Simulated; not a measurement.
# Timings for BNH5F: BLYP and B3LYP

BNH5F has 8 atoms, and is taken here as neutral and with spin multiplicity 1. A geometry optimisation at the B3LYP/def2-SVP level (67 basis functions) finished in 39 s, on 1 thread of an Intel Xeon Platinum 8259CL (Cascade Lake). Every run below took under a minute.

Neighbour distances at the start: B–F 1.33 Å, N–H 1.02 to 1.04 Å, B–H 1.21 Å. No bond of normal length joins BH2F and NH3, which come within 2.13 Å. Geometry optimisation, computed with an electronic-structure code. Settings: def2-SVP (67 functions). B3LYP took 39 s on 1 thread of an Intel Xeon Platinum 8259CL (Cascade Lake). Result: energy −182.38215 hartree, dipole 5.79 D.

Neighbour distances at the start: B–F 1.34 Å, N–H 1.03 to 1.04 Å, B–H 1.21 Å. No bond of normal length joins BH2F and NH3, which come within 2.13 Å. Geometry optimisation, computed with an electronic-structure code. Settings: def2-SVP (67 functions). BLYP-D4 took 28 s on 1 thread of an Arm Neoverse V1. Result: energy −182.32234 hartree, dipole 5.70 D.

The B3LYP run was launched with `dft run input.yaml --threads 1 --pin off --max-ram 2048MiB --backend cpu --events-out ev --progress --plain --runs-dir out`.

Times are wall-clock times, each measured once on a shared host, where other jobs can slow it. The times of the program are those of a development build of December 2026. Unless noted, its times include a search for a lower state from other starts. The results hold for the settings shown, and need not be converged.
